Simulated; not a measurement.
# How long does CCSD(T) take for C3H2ClN2?

C3H2ClN2 (SMILES Clc1cnc[n-]1) has 8 atoms, and is taken here with a charge of −1 and with spin multiplicity 1. A run at the CCSD(T)/def2-SVPD level (143 basis functions) took 20 s, on 4 threads of an Arm Neoverse V1. Every run below took under a minute.

Neighbour distances: C–Cl 1.78 Å, C–N 1.34 to 1.37 Å, C–C 1.39 Å, C–H 1.09 Å. Single points, computed with an electronic-structure code. Each one ran with 4 threads of an Arm Neoverse V1.

| Method | Basis | Energy (hartree) | Correlation energy (hartree) | Wall time | Notes |
| --- | --- | --- | --- | --- | --- |
| MP2 | def2-TZVPPD (270 functions) | −684.34778 | −1.08361 | 4.8 s | 10 frozen orbitals |
| CCSD(T) | def2-SVPD (143 functions) | −683.83509 | −0.96607 | 20 s | 10 frozen orbitals |

No cost ratio is given, since the runs differ in settings.

Another geometry was used too. Neighbour distances: C–Cl 1.73 Å, C–N 1.33 to 1.36 Å, C–C 1.37 Å, C–H 1.08 Å. Single point, run with an electronic-structure code. Settings: def2-SVPD (143 functions); no search from other starts. r²SCAN-D4 took 1.8 s on 4 threads of an Arm Neoverse V1. Result: energy −684.81945 hartree.

The CCSD(T)/def2-SVPD run was launched with `dft run input.yaml --threads 4 --pin off --max-ram 7830MiB --events-out events.jsonl --progress --plain --runs-dir runs`.

Each time is the wall time of a single run on a host shared with other jobs, which makes it rough. The program was a development build of December 2026, and later builds may differ in speed. Unless noted, its times include a search for a lower state from other starts. The results hold for the settings shown, and need not be converged.
